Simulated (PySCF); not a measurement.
CH3I3OSn at 9 levels of theory: results, times and hardware

CH3I3OSn has 9 atoms, and is taken here as neutral and with spin multiplicity 1. A run at the CCSD(T)/def2-SVP level (147 basis functions) took 9.8 min in PySCF, on 2 threads of an Intel Xeon Platinum 8488C (Sapphire Rapids).

Neighbour distances: Sn–I 2.65 to 2.67 Å, Sn–O 1.95 Å, C–O 1.41 Å, C–H 1.09 to 1.10 Å. Single points, run with PySCF 2.14.0. Settings: density fitting; core potential. Each one ran with 2 threads of an Intel Xeon Platinum 8488C (Sapphire Rapids).

Method     Basis                       Energy (hartree)  Correlation energy (hartree)  HOMO–LUMO gap (eV)  Dipole (D)  Wall time  Notes
PBE-D4     def2-TZVPP (304 functions)  −1222.60520       –                             2.77                0.80        47 s
SVWN5      def2-TZVPP (304 functions)  −1220.31784       –                             2.64                0.86        41 s
r²SCAN-D4  def2-TZVPP (304 functions)  −1223.13918       –                             3.18                0.84        73 s
B3LYP-D4   def2-TZVPP (304 functions)  −1223.14164       –                             4.15                0.82        34 s
PBE0-D4    def2-TZVPP (304 functions)  −1222.69450       –                             4.65                0.80        32 s
ωB97M-V    def2-TZVPP (304 functions)  −1222.62200       –                             8.54                0.79        2.4 min
B2PLYP     def2-TZVPP (304 functions)  −1221.96864       –                             –                   –           37 s       18 frozen orbitals
MP2        def2-TZVPP (304 functions)  −1220.22784       −2.21199                      –                   –           17 s       18 frozen orbitals
CCSD(T)    def2-SVP (147 functions)    −1218.68154       −0.84701                      –                   –           9.8 min    18 frozen orbitals

On like hardware and at like settings, ωB97M-V/def2-TZVPP took about 3.0 times as long as PBE-D4/def2-TZVPP, B2PLYP/def2-TZVPP about 0.78 times and MP2/def2-TZVPP about 0.37 times. A ratio under one can come from fewer iterations or a quieter host. No ratio to PBE-D4/def2-TZVPP is drawn for CCSD(T)/def2-SVP, since the runs differ in settings.

The CCSD(T)/def2-SVP run was launched with:
    python input.py

Each time is the wall time of a single run on a shared host, where other jobs can slow it. The results hold for the settings shown, and need not be converged.
